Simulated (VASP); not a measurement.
B at 2 levels of theory: results, times and hardware

The system is a crystal of composition B. A relaxation of cell and atoms at the r²SCAN level (1 atom, 9×9×8 k mesh) finished in 26 s in VASP, with 1 MPI rank on an Intel Xeon 6975P-C (Granite Rapids). Every run below took under a minute.

Starting cell: 1 atom, space group P6/mmm, edges of 2.062, 2.062 and 1.927 Å, angles of 90°, 90° and 120°, 7.10 Å³ per atom. Relaxations of cell and atoms, run with VASP 6.6.1. Settings: a 9×9×8 k mesh; no spin polarisation. Each run used 1 MPI rank on an Intel Xeon 6975P-C (Granite Rapids).

Method  Basis            Relaxed volume (Å³/atom)  Gap (eV)  Wall time
PBE     PAW (B), 500 eV  6.50                      none      4.4 s
r²SCAN  PAW (B), 600 eV  6.51                      none      26 s

No ratio is drawn from the two times, since the runs differ in settings. The time of r²SCAN includes a first step with PBE, which took 1.3 s.

Each step of the r²SCAN run was launched with:
    mpirun -np 1 vasp_std > vasp.out

Times are wall-clock times, each measured once on a host shared with other jobs, which makes it rough. Results belong to these settings; their convergence is not shown here.
